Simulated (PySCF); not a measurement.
# Timings for C10H10Ce: PBE, ωB97X and more

C10H10Ce has 21 atoms, and is taken here with a charge of +2 and with spin multiplicity 1. A run at the ωB97X level (220 basis functions) took 69 s in PySCF, on 4 threads of an Intel Xeon Platinum 8488C (Sapphire Rapids), building on an earlier run. Every run below took under five minutes.

Neighbour distances: Ce–C 2.68 Å, C–C 1.43 Å, C–H 1.09 Å. Single points with forces, computed with PySCF 2.14.0. Settings: Ce lcecp-2-SVP with ECP46, C def2-SVP, H def2-SVP (220 functions); density fitting; started from an earlier run. Each run used 4 threads of an Intel Xeon Platinum 8488C (Sapphire Rapids).
- BP86: 28 s; energy −424.80180 hartree, HOMO–LUMO gap 0.66 eV
- PBE: 28 s; energy −424.25995 hartree, HOMO–LUMO gap 0.67 eV
- r²SCAN: 47 s; energy −424.52589 hartree, HOMO–LUMO gap 0.97 eV
- ωB97X: 69 s; energy −424.61938 hartree, HOMO–LUMO gap 6.49 eV

No ratio to PBE is drawn for r²SCAN or ωB97X, because of a start from an earlier run.

The ωB97X run was launched with `OMP_NUM_THREADS=4 python run.py`.

Times are wall-clock times, each measured once on a shared host, where other jobs can slow it. Results belong to these settings; their convergence is not shown here.
